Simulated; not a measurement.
# C6H3NO2 at 3 levels of theory: results, times and hardware

C6H3NO2 (SMILES N#Cc1coc(C=O)c1) has 12 atoms, and is taken here as neutral and with spin multiplicity 1. A run at the CCSD(T)/def2-SVP level (141 basis functions) took 92 s, on 2 threads of an Intel Xeon at 2.5 GHz (Skylake/Cascade Lake). Every run below took under five minutes.

Neighbour distances: C–O 1.22 to 1.38 Å, C–N 1.17 Å, C–C 1.38 to 1.47 Å, C–H 1.09 to 1.13 Å. Single points, run with an electronic-structure code. Each one ran with 2 threads of an Intel Xeon at 2.5 GHz (Skylake/Cascade Lake).

| Method | Basis | Energy (hartree) | Correlation energy (hartree) | Wall time | Notes |
| --- | --- | --- | --- | --- | --- |
| MP2 | def2-TZVPP (321 functions) | −434.80927 | −1.56903 | 45 s | 9 frozen orbitals |
| CCSD(T) | def2-SVP (141 functions) | −434.10344 | −1.36230 | 92 s | 9 frozen orbitals |

No ratio is drawn from the two times, since the runs differ in settings.

Another geometry was used too. Neighbour distances: C–O 1.20 to 1.36 Å, C–N 1.14 Å, C–C 1.38 to 1.45 Å, C–H 1.07 to 1.11 Å. Single point, run with an electronic-structure code. Settings: def2-SVP (141 functions); no search from other starts. r²SCAN-D4 took 4.5 s on 2 threads of an Intel Xeon at 2.5 GHz (Skylake/Cascade Lake). Result: energy −435.03113 hartree, HOMO–LUMO gap 3.51 eV.

The CCSD(T)/def2-SVP run was launched with `dft run input.yaml --threads 2 --pin off --max-ram 5220MiB --events-out events.jsonl --progress --plain --runs-dir runs`.

Times are wall-clock times, each measured once on a host shared with other jobs, which makes it rough. The program was a development build of December 2026, and later builds may differ in speed. Unless noted, its times include a search for a lower state from other starts. The results hold for the settings shown, and need not be converged.
